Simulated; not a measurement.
# The cost of calculations on MoB31N32

The system is a supercell of composition MoB31N32 with a charge of −1 per cell. A run at the HSE06 level (64 atoms, 1×1×1 shifted k mesh) needed 52 s, on 7 threads of an Arm Neoverse V2. Every run below took under a minute.

Cell: 64 atoms, edges of 7.212 Å, angles of 90°, 5.86 Å³ per atom. Single points with forces, populations and analysis of states, run with an electronic-structure code. Settings: a 1×1×1 shifted k mesh; no spin polarisation; symmetry off. Each one ran with 7 threads of an Arm Neoverse V2.

| Method | Basis | Gap (eV) | Largest force (eV/Å) | Wall time |
| --- | --- | --- | --- | --- |
| r²SCAN | PAW, 500 eV | 1.02 | 0.500 | 12 s |
| HSE06 | PAW, 420 eV | 1.96 | 0.460 | 52 s |

No ratio is drawn from the two times, since the runs differ in settings.

The HSE06 run was launched with `dft run in.yaml --threads 7 --pin off --max-ram 13300MiB --runs-dir r --events-out ev --progress --plain`.

Each time is the wall time of a single run on a host shared with other jobs, which makes it rough. The program was a development build of December 2026, and later builds may differ in speed. Gaps lie between the cell's highest filled and lowest empty level on the k mesh. The 1×1×1 mesh is coarse, and a denser one would cost more. The results hold for the settings shown, and need not be converged.
